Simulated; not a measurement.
# How long does CCSD(T) take for C3H10OSi3?

C3H10OSi3 (SMILES C=C[SiH2][SiH2][SiH2]C=O) has 17 atoms, and is taken here as neutral and with spin multiplicity 1. A run at the CCSD(T)/def2-SVP level (160 basis functions) took 91 s, on 2 threads of an Intel Xeon at 2.5 GHz (Skylake/Cascade Lake). Every run below took under five minutes.

Neighbour distances include: Si–Si 2.36 to 2.37 Å, Si–C 1.88 to 1.95 Å, C–O 1.21 Å, C–C 1.34 Å. Single points, computed with an electronic-structure code. Each run used 2 threads of an Intel Xeon at 2.5 GHz (Skylake/Cascade Lake).

| Method | Basis | Energy (hartree) | Correlation energy (hartree) | Wall time | Notes |
| --- | --- | --- | --- | --- | --- |
| MP2 | def2-TZVPP (390 functions) | −1062.22558 | −1.07847 | 79 s | 19 frozen orbitals |
| CCSD(T) | def2-SVP (160 functions) | −1061.61329 | −0.99488 | 91 s | 19 frozen orbitals |

No ratio is drawn from the two times, since the runs differ in settings.

Another geometry was used too. Neighbour distances include: Si–Si 2.32 to 2.33 Å, Si–C 1.88 to 1.92 Å, C–O 1.21 Å, C–C 1.32 Å. Single point, run with an electronic-structure code. Settings: def2-SVP (160 functions); no search from other starts. r²SCAN-D4 took 6.6 s on 2 threads of an Intel Xeon at 2.5 GHz (Skylake/Cascade Lake). Result: energy −1063.37155 hartree, HOMO–LUMO gap 3.36 eV.

The CCSD(T)/def2-SVP run was launched with `dft run input.yaml --threads 2 --pin off --max-ram 5220MiB --events-out events.jsonl --progress --plain --runs-dir runs`.

Each time is the wall time of a single run on a host shared with other jobs, which makes it rough. The program was a development build of December 2026, and later builds may differ in speed. Unless noted, its times include a search for a lower state from other starts. The results hold for the settings shown, and need not be converged.
